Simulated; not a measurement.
# SrSiN2: results and run times by method

The system is a crystal of composition SrSiN2. A run at the HSE06 level (4 atoms, 4×4×2 k mesh) needed 5.2 s, on 4 threads of an Arm Neoverse V2. Every run below took under ten seconds.

Cell: 4 atoms, space group P4/mmm, edges of 3.356, 3.356 and 4.893 Å, angles of 90°, 13.78 Å³ per atom. Single points with forces, stress and fields on a grid, computed with an electronic-structure code. Settings: plane waves to 420 eV with PAW; no spin polarisation. Each one ran with 4 threads of an Arm Neoverse V2.

| Method | k mesh | Gap (eV) | Pressure (GPa) | Wall time |
| --- | --- | --- | --- | --- |
| PBEsol | 6×6×4 | none | −3.1 | 0.87 s |
| HSE06 | 4×4×2 | none | −2.0 | 5.2 s |

No cost ratio is given, since the runs differ in settings.

The HSE06 run was launched with `dft run input.yaml --threads 4 --pin off --max-ram 3686MiB --backend cpu --events-out ev --progress --plain --runs-dir out`.

Each time is the wall time of a single run on a shared host, where other jobs can slow it. The times of the program are those of a development build of December 2026. The 4×4×2 mesh is coarse, and a denser one would cost more. Results belong to these settings; their convergence is not shown here.
